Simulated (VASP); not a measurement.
# Timings for CsCeC: PBE and r²SCAN

The system is a crystal of composition CsCeC. A run at the r²SCAN level (3 atoms, 6×6×3 k mesh) took 2.3 min in VASP, with 1 MPI rank on an Intel Xeon 6975P-C (Granite Rapids).

Cell: 3 atoms, space group P3m1, edges of 3.919, 3.919 and 6.400 Å, angles of 90°, 90° and 120°, 28.38 Å³ per atom. Single points with forces and stress, run with VASP 6.6.1. Settings: a 6×6×3 k mesh; no spin polarisation. Each run used 1 MPI rank on an Intel Xeon 6975P-C (Granite Rapids).

| Method | Basis | Gap (eV) | Pressure (GPa) | Largest force (eV/Å) | Wall time |
| --- | --- | --- | --- | --- | --- |
| PBE | PAW (C, Ce, Cs_sv), 600 eV | none | −2.1 | 4.305 | 29 s |
| r²SCAN | PAW (C, Ce, Cs_sv), 800 eV | none | −2.9 | 4.745 | 2.3 min |

No cost ratio is given, since the runs differ in settings. The forces show that the atoms are well away from equilibrium. The time of r²SCAN includes a first step with PBE, which took 32 s.

Each step of the r²SCAN run was launched with `mpirun -np 1 vasp_std > vasp.out`.

Each time is the wall time of a single run on a host shared with other jobs, which makes it rough. The results hold for the settings shown, and need not be converged.
